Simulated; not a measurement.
# Timings for C4HF4NS: r²SCAN, CCSD(T) and more

C4HF4NS (SMILES Fc1cnc(C(F)(F)F)s1) has 11 atoms, and is taken here as neutral and with spin multiplicity 1. A run at the CCSD(T)/def2-SVP level (149 basis functions) took 98 s, on 2 threads of an Arm Neoverse V2. Every run below took under five minutes.

Neighbour distances include: C–S 1.74 to 1.75 Å, C–F 1.32 to 1.35 Å, C–N 1.29 to 1.37 Å, C–C 1.37 to 1.51 Å. Single points, run with an electronic-structure code. Each one ran with 2 threads of an Arm Neoverse V2.

| Method | Basis | Energy (hartree) | Correlation energy (hartree) | Wall time | Notes |
| --- | --- | --- | --- | --- | --- |
| MP2 | def2-TZVPP (335 functions) | −1003.99545 | −1.97458 | 19 s | 14 frozen orbitals |
| CCSD(T) | def2-SVP (149 functions) | −1002.75573 | −1.61217 | 98 s | 14 frozen orbitals |

No ratio is drawn from the two times, since the runs differ in settings.

Another geometry was used too. Neighbour distances include: C–S 1.73 to 1.75 Å, C–F 1.32 to 1.34 Å, C–N 1.28 to 1.34 Å, C–C 1.36 to 1.50 Å. Single point, run with an electronic-structure code. Settings: def2-SVP (149 functions); no search from other starts. r²SCAN-D4 took 3.6 s on 2 threads of an Arm Neoverse V2. Result: energy −1004.43622 hartree, HOMO–LUMO gap 4.52 eV.

The CCSD(T)/def2-SVP run was launched with `dft run input.yaml --threads 2 --pin off --max-ram 5220MiB --events-out events.jsonl --progress --plain --runs-dir runs`.

Times are wall-clock times, each measured once on a host shared with other jobs, which makes it rough. The times of the program are those of a development build of December 2026. Unless noted, its times include a search for a lower state from other starts. The results hold for the settings shown, and need not be converged.
